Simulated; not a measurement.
C4H7BSeSi at 4 levels of theory: results, times and hardware

C4H7BSeSi (SMILES Bc1ccc([SiH3])[se]1) has 14 atoms, and is taken here as neutral and with spin multiplicity 1. A run at the CCSD(T)/def2-SVP level (155 basis functions) took 2.1 min, on 2 threads of an Intel Xeon at 2.5 GHz (Skylake/Cascade Lake). Every run below took under five minutes.

Neighbour distances include: C–Se 1.86 to 1.88 Å, Si–C 1.87 Å, C–C 1.39 to 1.41 Å, B–C 1.52 Å. Single points, run with an electronic-structure code. Each run used 2 threads of an Intel Xeon at 2.5 GHz (Skylake/Cascade Lake).

Method   Basis                       Energy (hartree)  Correlation energy (hartree)  HOMO–LUMO gap (eV)  Dipole (D)  Wall time  Notes
PBE0     def2-SVPD (221 functions)   −2871.36596       –                             4.87                1.59        28 s       also forces
MP2      def2-TZVPP (343 functions)  −2870.18681       −1.13731                      –                   –           51 s       19 frozen orbitals
CCSD(T)  def2-SVP (155 functions)    −2869.48769       −1.03532                      –                   –           2.1 min    19 frozen orbitals

No ratio to PBE0/def2-SVPD is drawn for MP2/def2-TZVPP or CCSD(T)/def2-SVP, since the runs differ in settings.

Another geometry was used too. Neighbour distances include: C–Se 1.86 to 1.89 Å, Si–C 1.88 Å, C–C 1.37 to 1.40 Å, B–C 1.52 Å. Single point, run with an electronic-structure code. Settings: def2-SVP (155 functions); no search from other starts. r²SCAN-D4 took 8.1 s on 2 threads of an Intel Xeon at 2.5 GHz (Skylake/Cascade Lake). Result: energy −2871.84492 hartree, HOMO–LUMO gap 3.54 eV.

The CCSD(T)/def2-SVP run was launched with:
    dft run input.yaml --threads 2 --pin off --max-ram 5220MiB --events-out events.jsonl --progress --plain --runs-dir runs

Each time is the wall time of a single run on a host shared with other jobs, which makes it rough. The times of the program are those of a development build of December 2026. Unless noted, its times include a search for a lower state from other starts. The results hold for the settings shown, and need not be converged.
